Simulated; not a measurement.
# How long does PBE0 take for C2H4ClCu?

C2H4ClCu has 8 atoms, and is taken here with a charge of +1 and with spin multiplicity 2. A run at the PBE0-D4/def2-TZVP level (168 basis functions) took 10 s, on 4 threads of an Arm Neoverse V2, building on an earlier run.

Neighbour distances: Cu–Cl 2.10 Å, Cu–C 2.03 Å, C–C 1.39 Å, C–H 1.10 Å. Single points, computed with an electronic-structure code. Settings: def2-TZVP (168 functions); unrestricted; no search from other starts; started from an earlier run. Each run used 4 threads of an Arm Neoverse V2.
- PBE-D4: 3.3 s; energy −2178.56420 hartree
- r²SCAN-D4: 8.0 s; energy −2179.00863 hartree
- PBE0-D4: 10 s; energy −2178.59684 hartree

No ratio to PBE-D4 is drawn for r²SCAN-D4 or PBE0-D4, because of a start from an earlier run.

The PBE0-D4 run was launched with `dft run in.yaml --threads 4 --pin off --events-out ev --progress --plain --max-ram 3916MiB`.

Times are wall-clock times, each measured once on a shared host, where other jobs can slow it. The program was a development build of December 2026, and later builds may differ in speed. Results belong to these settings; their convergence is not shown here.
